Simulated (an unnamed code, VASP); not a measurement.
# How long does r²SCAN take for K2LiBr3?

The system is a periodic cell of composition K2LiBr3. A relaxation of cell and atoms at the r²SCAN+rVV10 level (6 atoms, 4×4×6 k mesh) took 55 s in the unnamed code, on 2 threads of an AMD EPYC 7R13 (Zen 3).

Starting cell: 6 atoms, edges of 7.658, 7.658 and 4.257 Å, angles of 106°, 106° and 49°, 29.91 Å³ per atom. Relaxation of cell and atoms, computed with the unnamed code. Settings: plane waves to 500 eV with PAW; a 4×4×6 k mesh; no spin polarisation. r²SCAN+rVV10 took 55 s on 2 threads of an AMD EPYC 7R13 (Zen 3). Result: relaxed volume 30.02 Å³/atom, gap 4.83 eV.

Another cell: 12 atoms, edges of 7.696, 7.694 and 8.515 Å, angles of 106.4°, 106.4° and 50°, 30.57 Å³ per atom. Single point with forces and stress, run with VASP 6.6.1. Settings: plane waves to 750 eV with PAW (Br, K_sv, Li_sv); a 4×4×2 k mesh; no spin polarisation; PBEsol. Result: gap 4.19 eV, pressure 0.0 GPa, largest force 0.007 eV/Å.

The r²SCAN+rVV10 run was launched with `dft run input.yaml --threads 2 --pin off --max-ram 29491MiB --backend cpu --events-out ev --progress --plain --runs-dir out`.

Times are wall-clock times, each measured once on a shared host, where other jobs can slow it. The unnamed code was a development build of December 2026, and later builds may differ in speed. Gaps are read on the k mesh, which can miss the band edges. The results hold for the settings shown, and need not be converged.
